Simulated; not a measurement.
# ZrO2: results and run times by method

The system is a crystal of composition ZrO2. A run at the HSE06 level (12 atoms, 4×4×4 k mesh) took 2.3 min, on 8 threads of an Arm Neoverse V1. Every run below took under five minutes.

Cell: 12 atoms, space group P2_1/c, edges of 5.154, 5.226 and 5.331 Å, angles of 90°, 99.4° and 90°, 11.80 Å³ per atom. Single points with forces and stress, run with an electronic-structure code. Settings: no spin polarisation.

| Method | Basis | k mesh | Gap (eV) | Pressure (GPa) | Largest force (eV/Å) | Wall time | Hardware | Notes |
| --- | --- | --- | --- | --- | --- | --- | --- | --- |
| PBE | PAW, 420 eV | 6×6×6 | 3.66 | 3.5 | 0.061 | 11 s | 8 threads, Arm Neoverse V1 | also bands on a path and fields on a grid |
| r²SCAN | PAW, 500 eV | 4×4×4 | 4.15 | 0.0 | 0.002 | 38 s | 2 threads, Arm Neoverse N1 |  |
| HSE06 | PAW, 420 eV | 4×4×4 | 5.21 | −2.5 | 0.159 | 2.3 min | 8 threads, Arm Neoverse V1 | also bands on a path |
| PBE0 | PAW, 420 eV | 4×4×4 | 5.97 | −2.4 | 0.158 | 2.3 min | 8 threads, Arm Neoverse V1 | also bands on a path |
| PBE0 | PAW, 420 eV | 4×4×4 | 5.97 | −2.4 | 0.158 | 1.7 min | 1 × NVIDIA H100 + 2 threads, AMD EPYC 7R13 (Zen 3) | also bands on a path |

No ratio to PBE is drawn for the higher levels, since the runs differ in hardware or settings.

Starting cell: 12 atoms, space group P2_1/c, edges of 5.149, 5.202 and 5.323 Å, angles of 90°, 99.2° and 90°, 11.73 Å³ per atom. Relaxations of cell and atoms, computed with an electronic-structure code. Settings: a 5×5×5 k mesh; no spin polarisation.

| Method | Basis | Relaxed volume (Å³/atom) | Gap (eV) | Wall time | Hardware |
| --- | --- | --- | --- | --- | --- |
| PBE-D4 | PAW, 420 eV | 11.81 | 3.68 | 1.7 min | 4 threads, Intel Xeon at 2.5 GHz (Skylake/Cascade Lake) |
| r²SCAN-D4 | PAW, 500 eV | 11.72 | 4.19 | 2.4 min | 2 threads, Arm Neoverse V1 |

No ratio is drawn from the two times, since the runs differ in hardware and settings.

The HSE06 run was launched with `dft run input.yaml --threads 8 --pin off --max-ram 20275MiB --backend cpu --events-out ev --progress --plain --runs-dir out`.

Each time is the wall time of a single run on a host shared with other jobs, which makes it rough. Other jobs may have used the GPU too. The times of the program are those of a development build of December 2026. Gaps are read on the k mesh, which can miss the band edges. The results hold for the settings shown, and need not be converged.
